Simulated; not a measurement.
How long does CCSD(T) take for GeSi2H7Br?

GeSi2H7Br (SMILES [SiH3][SiH]([GeH3])Br) has 11 atoms, and is taken here as neutral and with spin multiplicity 1. A run at the CCSD(T)/def2-SVP level (135 basis functions) finished in 14 s, on 2 threads of an Intel Xeon 6975P-C (Granite Rapids). Every run below took under a minute.

Neighbour distances include: Si–Br 2.27 Å, Ge–Si 2.40 Å, Si–Si 2.36 Å, Ge–H 1.54 to 1.55 Å. Single points, computed with an electronic-structure code. Each run used 2 threads of an Intel Xeon 6975P-C (Granite Rapids).

Method   Basis                       Energy (hartree)  Correlation energy (hartree)  Wall time  Notes
MP2      def2-TZVPP (278 functions)  −5230.57910       −0.78871                      8.1 s      28 frozen orbitals
CCSD(T)  def2-SVP (135 functions)    −5229.73840       −0.73539                      14 s       28 frozen orbitals

No ratio is drawn from the two times, since the runs differ in settings.

Another geometry was used too. Neighbour distances include: Si–Br 2.25 Å, Ge–Si 2.35 Å, Si–Si 2.33 Å, Ge–H 1.50 Å. Single point, computed with an electronic-structure code. Settings: def2-SVP (135 functions); no search from other starts. r²SCAN-D4 took 1.5 s on 2 threads of an Intel Xeon 6975P-C (Granite Rapids). Result: energy −5233.56330 hartree, HOMO–LUMO gap 5.32 eV.

The CCSD(T)/def2-SVP run was launched with:
    dft run input.yaml --threads 2 --pin off --max-ram 5220MiB --events-out events.jsonl --progress --plain --runs-dir runs

Times are wall-clock times, each measured once on a host shared with other jobs, which makes it rough. The times of the program are those of a development build of December 2026. Unless noted, its times include a search for a lower state from other starts. Results belong to these settings; their convergence is not shown here.
